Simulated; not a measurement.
# How long does B3LYP take for InBNH3?

InBNH3 has 6 atoms, and is taken here as neutral and with spin multiplicity 1. A run at the B3LYP-D4/def2-TZVPP level (154 basis functions) took 2.9 s, on 2 threads of an Arm Neoverse V1.

Neighbour distances: In–N 2.07 Å, B–N 1.27 Å, In–H 1.74 to 1.76 Å. Single points, computed with an electronic-structure code. Settings: def2-TZVPP (154 functions); core potential. Hardware for each run: 2 threads of an Arm Neoverse V1.

| Method | Energy (hartree) | HOMO–LUMO gap (eV) | Wall time |
| --- | --- | --- | --- |
| PBE-D4 | −271.26013 | – | 4.5 s |
| r²SCAN-D4 | −271.37877 | – | 9.5 s |
| B3LYP-D4 | −271.42754 | – | 2.9 s |
| PBE0-D4 | −271.23405 | 1.61 | 2.6 s |
| ωB97M-V | −271.22563 | – | 9.0 s |

On like hardware and at like settings, r²SCAN-D4 took about 2.1 times as long as PBE-D4, and ωB97M-V about 2.0 times.

The B3LYP-D4 run was launched with `dft run in.yaml --threads 2 --pin off --events-out ev --progress --plain --max-ram 4352MiB`.

Each time is the wall time of a single run on a shared host, where other jobs can slow it. The times of the program are those of a development build of December 2026. Unless noted, its times include a search for a lower state from other starts. The results hold for the settings shown, and need not be converged.
